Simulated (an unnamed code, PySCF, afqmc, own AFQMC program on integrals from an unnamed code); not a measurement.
# C2H: results and run times by method

C2H has 3 atoms, and is taken here as neutral and with spin multiplicity 2. A run at the CCSDT(Q)/cc-pVQZ level (140 basis functions) took 39 s in the unnamed code, on one NVIDIA H100 GPU and 2 threads of an AMD EPYC 7R13 (Zen 3). Every run below took under five minutes.

Neighbour distances: C–C 1.18 Å, C–H 1.06 Å. Single points, run with the unnamed code.

| Method | Basis | Energy (hartree) | Correlation energy (hartree) | Wall time | Hardware | Notes |
| --- | --- | --- | --- | --- | --- | --- |
| PBE | cc-pVQZ (140 functions) | −76.53468 | – | 2.1 s | 1 × NVIDIA H100 + 2 threads, AMD EPYC 7R13 (Zen 3) | unrestricted |
| r²SCAN | cc-pVQZ (140 functions) | −76.59264 | – | 1.5 s | 1 × NVIDIA H100 + 2 threads, AMD EPYC 7R13 (Zen 3) | unrestricted |
| HF | cc-pVQZ (140 functions) | −76.18150 | – | 2.6 s | 1 thread, AMD EPYC 7R13 (Zen 3) | unrestricted |
| B3LYP | cc-pVQZ (140 functions) | −76.64241 | – | 1.6 s | 1 × NVIDIA H100 + 2 threads, AMD EPYC 7R13 (Zen 3) | unrestricted |
| PBE0 | cc-pVQZ (140 functions) | −76.53893 | – | 1.4 s | 1 × NVIDIA H100 + 2 threads, AMD EPYC 7R13 (Zen 3) | unrestricted |
| ωB97M-V | cc-pVQZ (140 functions) | −76.60650 | – | 2.5 s | 1 × NVIDIA H100 + 2 threads, AMD EPYC 7R13 (Zen 3) | unrestricted |
| B2PLYP | cc-pVQZ (140 functions) | −76.57775 | – | 3.7 s | 1 × NVIDIA H100 + 2 threads, AMD EPYC 7R13 (Zen 3) | 2 frozen orbitals; unrestricted |
| RPA@PBE | cc-pVQZ (140 functions) | −76.63841 | −0.47990 | 9.0 s | 1 × NVIDIA H100 + 2 threads, AMD EPYC 7R13 (Zen 3) | 2 frozen orbitals; unrestricted |
| CCSD(T) | cc-pVQZ (140 functions) | −76.48576 | −0.30426 | 12 s | 1 × NVIDIA H100 + 2 threads, AMD EPYC 7R13 (Zen 3) | 2 frozen orbitals; unrestricted |
| CCSDT(Q) | cc-pVQZ (140 functions) | −76.48798 | −0.30648 | 39 s | 1 × NVIDIA H100 + 2 threads, AMD EPYC 7R13 (Zen 3) | 2 frozen orbitals; unrestricted |
| CCSDTQ | cc-pVDZ (33 functions) | −76.39682 | −0.24207 | 46 s | 1 × NVIDIA H100 + 2 threads, AMD EPYC 7R13 (Zen 3) | 2 frozen orbitals; unrestricted |
| full CI | 6-31G (20 functions) | −76.29673 | – | 13 s | 1 × NVIDIA H100 + 2 threads, AMD EPYC 7R13 (Zen 3) | 2 frozen orbitals; restricted open-shell |

No ratio to PBE/cc-pVQZ is drawn for the higher levels, because of different settings or searches for a lower state. ⟨S²⟩ of the unrestricted determinant reaches 1.05, against 0.75 for a pure spin state. CCSDT(Q)/cc-pVQZ lies 2.22 millihartree below CCSD(T)/cc-pVQZ. The T1 diagnostic reaches 0.059, so coupled cluster is less dependable here than usual.

Neighbour distances at the start: C–C 1.20 Å, C–H 1.07 Å. Geometry optimisations, computed with the unnamed code. Settings: unrestricted.

| Method | Basis | Energy (hartree) | Correlation energy (hartree) | Dipole (D) | Wall time | Hardware | Notes |
| --- | --- | --- | --- | --- | --- | --- | --- |
| PBE-D4 | def2-TZVPP (76 functions) | −76.53374 | – | 0.79 | 11 s | 2 threads, Intel Xeon at 2.5 GHz (Skylake/Cascade Lake) |  |
| r²SCAN-D4 | def2-TZVPP (76 functions) | −76.59063 | – | 0.75 | 9.9 s | 2 threads, Intel Xeon at 2.5 GHz (Skylake/Cascade Lake) |  |
| B3LYP-D4 | def2-TZVPP (76 functions) | −76.64099 | – | 0.78 | 11 s | 2 threads, Intel Xeon at 2.5 GHz (Skylake/Cascade Lake) |  |
| B2PLYP | def2-TZVPP (76 functions) | −76.57050 | – | – | 23 s | 2 threads, Intel Xeon at 2.5 GHz (Skylake/Cascade Lake) | 2 frozen orbitals |
| MP2 | def2-TZVPP (76 functions) | −76.42307 | −0.24453 | – | 5.0 s | 1 thread, Arm Neoverse V2 | 2 frozen orbitals |
| CCSD(T) | cc-pV(T+d)Z | −76.46742 | −0.29003 | – | 1.7 min | 2 threads, Intel Xeon at 2.5 GHz (Skylake/Cascade Lake) | 2 frozen orbitals |

No ratio to PBE-D4/def2-TZVPP is drawn for the higher levels, because of different hardware or settings or possibly different numbers of steps. ⟨S²⟩ of the unrestricted determinant reaches 1.15, against 0.75 for a pure spin state. The T1 diagnostic reaches 0.065, so coupled cluster is less dependable here than usual.

Another geometry was used too. Neighbour distances: C–C 1.21 Å, C–H 1.08 Å. Single point, computed with afqmc (an in-house AFQMC program). Settings: def2-SVP (33 functions); unrestricted; 9 correlated electrons; integrals made beforehand. AFQMC/HF (phaseless, with the HF trial state; statistical error 0.85 millihartree) result: energy −76.33661 hartree.

Another geometry was used too. Neighbour distances: C–C 1.25 Å, C–H 1.08 Å. Single points, run with PySCF 2.14.0 (with in-house routines). Settings: unrestricted. Each run used 1 thread of an Arm Neoverse V1.

| Method | Basis | Energy (hartree) | Correlation energy (hartree) | Dipole (D) | Notes |
| --- | --- | --- | --- | --- | --- |
| BLYP-D3(BJ) | ma-def2-TZVP (76 functions) | −76.61397 | – | 0.83 | density fitting |
| M06-L | ma-def2-TZVP (76 functions) | −76.62672 | – | 0.82 | density fitting |
| HF | aug-cc-pVTZ (115 functions) | −76.16645 | – | 3.12 | density fitting |
| B3LYP-D3(BJ) | ma-def2-TZVP (76 functions) | −76.63640 | – | 0.82 | density fitting |
| MP2 | aug-cc-pVTZ (115 functions) | −76.41796 | −0.25148 | – | 2 frozen orbitals |
| CCSD(T) | aug-cc-pVTZ (115 functions) | −76.45502 | −0.28854 | – | 2 frozen orbitals |

At the same numerical settings on the same kind of machine, B3LYP-D3(BJ)/ma-def2-TZVP took about as long as BLYP-D3(BJ)/ma-def2-TZVP. No ratio to BLYP-D3(BJ)/ma-def2-TZVP is drawn for M06-L/ma-def2-TZVP, MP2/aug-cc-pVTZ or CCSD(T)/aug-cc-pVTZ, since the runs differ in settings. MP2/aug-cc-pVTZ gives 87 % of the correlation energy of CCSD(T)/aug-cc-pVTZ.

The CCSDT(Q)/cc-pVQZ run was launched with `dft run in.yaml --threads 2 --pin off --events-out ev --progress --plain --max-ram 34560MiB --backend cuda --devices 0, --max-vram 37GiB`.

Each time is the wall time of a single run on a shared host, where other jobs can slow it. Other jobs may have used the GPU too. The times of the unnamed code are those of a development build of December 2026. Unless noted, its times include a search for a lower state from other starts. The results hold for the settings shown, and need not be converged.
